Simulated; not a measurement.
# ZrRh2Al: results and run times by method

The system is a crystal of composition ZrRh2Al. A relaxation of cell and atoms at the r²SCAN level (4 atoms, 12×12×12 k mesh) took 79 s, on 1 thread of an Arm Neoverse V2. Every run below took under five minutes.

Starting cell: 4 atoms, space group Fm-3m, edges of 4.479 Å, angles of 60°, 15.88 Å³ per atom. Relaxations of cell and atoms, computed with an electronic-structure code. Settings: a 12×12×12 k mesh; no spin polarisation. Each run used 1 thread of an Arm Neoverse V2.

| Method | Basis | Relaxed volume (Å³/atom) | Gap (eV) | Wall time |
| --- | --- | --- | --- | --- |
| PBE | PAW, 420 eV | 15.87 | none | 24 s |
| r²SCAN | PAW, 500 eV | 15.60 | none | 79 s |

No cost ratio is given, since the runs differ in settings.

The r²SCAN run was launched with `dft run input.yaml --threads 1 --pin off --max-ram 2560MiB --backend cpu --events-out ev --progress --plain --runs-dir out`.

Each time is the wall time of a single run on a shared host, where other jobs can slow it. The program was a development build of December 2026, and later builds may differ in speed. The results hold for the settings shown, and need not be converged.
